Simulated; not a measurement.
How long does r²SCAN take for InSnSiNH4?

InSnSiNH4 has 8 atoms, and is taken here as neutral and with spin multiplicity 1. A run at the r²SCAN-D4/def2-SVP level (104 basis functions) finished in 2.5 s, on 2 threads of an Arm Neoverse V1.

Neighbour distances include: In–Sn 3.27 Å, Sn–N 2.29 Å, In–N 2.35 Å, Si–N 1.61 Å. Single points, run with an electronic-structure code. Each run used 2 threads of an Arm Neoverse V1.

Method     Basis                     Energy (hartree)  Wall time  Notes
r²SCAN-D4  def2-SVP (104 functions)  −751.03017        2.5 s      no search from other starts; core potential
HF         STO-3G (72 functions)     −11987.71405      1.2 s

No ratio is drawn from the two times, since the runs differ in settings.

The r²SCAN-D4/def2-SVP run was launched with:
    dft run input.yaml --threads 2 --pin off --max-ram 4350MiB --events-out events.jsonl --progress --plain --runs-dir runs

Times are wall-clock times, each measured once on a shared host, where other jobs can slow it. The program was a development build of December 2026, and later builds may differ in speed. Unless noted, its times include a search for a lower state from other starts. The results hold for the settings shown, and need not be converged.
